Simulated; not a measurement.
# The cost of calculations on Rb2VAgSe4

The system is a crystal of composition Rb2VAgSe4. A run at the HSE06 level (16 atoms, 4×4×4 k mesh) took 24 min, on one NVIDIA H100 GPU and 2 threads of an AMD EPYC 7R13 (Zen 3).

Cell: 16 atoms, space group Fddd, edges of 13.916, 12.420 and 7.578 Å, angles of 84.5°, 62.7° and 32.8°, 31.47 Å³ per atom. Single points with forces, stress and bands on a path, computed with an electronic-structure code. Settings: no spin polarisation. Each one ran with one NVIDIA H100 GPU and 2 threads of an AMD EPYC 7R13 (Zen 3).
- PBE (plane waves to 420 eV with PAW; 6×6×6 mesh; also fields on a grid): 14 s; gap 1.06 eV, pressure 1.0 GPa, largest force 0.230 eV/Å
- r²SCAN (plane waves to 500 eV with PAW; 6×6×6 mesh): 16 s; gap 1.29 eV, pressure 0.0 GPa, largest force 0.006 eV/Å
- HSE06 (plane waves to 420 eV with PAW; 4×4×4 mesh): 24 min; gap 1.98 eV, pressure −0.1 GPa, largest force 0.296 eV/Å

No ratio to PBE is drawn for r²SCAN or HSE06, since the runs differ in settings.

Starting cell: 16 atoms, space group Fddd, edges of 14.164, 12.636 and 7.692 Å, angles of 84.6°, 62.6° and 32.7°, 32.74 Å³ per atom. Relaxation of cell and atoms, run with an electronic-structure code. Settings: plane waves to 500 eV with PAW; a 4×4×4 k mesh; no spin polarisation. r²SCAN took 25 s on one NVIDIA H100 GPU and 2 threads of an AMD EPYC 7R13 (Zen 3). Result: relaxed volume 31.47 Å³/atom, gap 1.27 eV.

Times are wall-clock times, each measured once on a shared host, where other jobs can slow it. Other jobs may have used the GPU too. The program was a development build of December 2026, and later builds may differ in speed. Gaps are read on the k mesh, which can miss the band edges. Results belong to these settings; their convergence is not shown here.
